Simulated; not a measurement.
How long does CCSDT take for C2H6FNSn?

C2H6FNSn has 11 atoms, and is taken here as neutral and with spin multiplicity 3, which need not be its ground state. A run at the CCSDT/STO-3G level (53 basis functions) needed 19 s, on 4 threads of an Arm Neoverse V1. Every run below took under a minute.

Neighbour distances include: Sn–F 1.76 Å, Sn–N 1.73 Å, Sn–C 2.67 to 2.68 Å, C–N 1.24 to 1.42 Å. The geometry need not be a minimum. Single point, computed with an electronic-structure code. Settings: STO-3G (53 functions); unrestricted. CCSDT (22 frozen orbitals) took 19 s on 4 threads of an Arm Neoverse V1. Result: energy −6193.32267 hartree, correlation energy −0.27344 hartree.

Another geometry was used too. Neighbour distances: Sn–F 2.19 Å, Sn–N 2.26 Å, C–N 1.61 Å, C–H 1.22 to 1.23 Å. The geometry need not be a minimum. Single point with forces, run with an electronic-structure code. Settings: def2-SVP (112 functions); unrestricted; density fitting; core potential. B3LYP-D3(BJ) took 2.7 s on 4 threads of an Arm Neoverse V1. Result: energy −448.50024 hartree, dipole 7.40 D.

The CCSDT/STO-3G run was launched with:
    dft run in.yaml --threads 4 --pin off --events-out ev --progress --plain --max-ram 10444MiB

Times are wall-clock times, each measured once on a shared host, where other jobs can slow it. The program was a development build of December 2026, and later builds may differ in speed. Unless noted, its times include a search for a lower state from other starts. The results hold for the settings shown, and need not be converged.
